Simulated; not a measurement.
# What PBE and PBE0 cost for W3O9

W3O9 has 12 atoms, and is taken here as neutral and with spin multiplicity 1. A run at the PBE0-D4/def2-TZVPD level (489 basis functions) took 5.8 min, on 4 threads of an Arm Neoverse N1. Every run below took under ten minutes.

Neighbour distances: W–W 2.87 to 3.18 Å, W–O 1.72 to 2.01 Å, O–O 1.49 Å. Single points, computed with an electronic-structure code. Settings: def2-TZVPD (489 functions); no search from other starts; core potential. Each run used 4 threads of an Arm Neoverse N1.

| Method | Energy (hartree) | HOMO–LUMO gap (eV) | Wall time | Notes |
| --- | --- | --- | --- | --- |
| PBE-D4 | −878.34770 | – | 35 s | started from an earlier run |
| r²SCAN-D4 | −878.64643 | 0.03 | 82 s | started from an earlier run |
| PBE0-D4 | −878.05858 | 1.83 | 5.8 min |  |

No ratio to PBE-D4 is drawn for r²SCAN-D4 or PBE0-D4, because of different settings or a start from an earlier run.

The PBE0-D4 run was launched with `dft run in.yaml --threads 4 --pin off --events-out ev --progress --plain --max-ram 6963MiB`.

Each time is the wall time of a single run on a host shared with other jobs, which makes it rough. The program was a development build of December 2026, and later builds may differ in speed. The results hold for the settings shown, and need not be converged.
